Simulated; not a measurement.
# C8H10F6O: results and run times by method

C8H10F6O (SMILES FCC(F)(F)CCC1(F)CC(F)(F)CO1) has 25 atoms, and is taken here as neutral and with spin multiplicity 3, which need not be its ground state. A run at the PBE0-D4/def2-SVP level (260 basis functions) took 13 s, on 6 threads of an Intel Xeon 6975P-C (Granite Rapids).

Neighbour distances: C–F 1.35 to 1.39 Å, C–O 1.38 to 1.41 Å, C–C 1.51 to 1.53 Å, C–H 1.10 Å. Single points, computed with an electronic-structure code. Settings: def2-SVP (260 functions); unrestricted; no search from other starts. Each one ran with 6 threads of an Intel Xeon 6975P-C (Granite Rapids).

| Method | Energy (hartree) | Wall time | Notes |
| --- | --- | --- | --- |
| PBE-D4 | −983.11616 | 11 s | started from an earlier run |
| PBE0-D4 | −983.12437 | 13 s |  |

No ratio is drawn from the two times, since the runs differ in settings.

The PBE0-D4 run was launched with `dft run in.yaml --threads 6 --pin off --events-out ev --progress --plain --max-ram 7833MiB`.

Each time is the wall time of a single run on a host shared with other jobs, which makes it rough. The program was a development build of December 2026, and later builds may differ in speed. The results hold for the settings shown, and need not be converged.
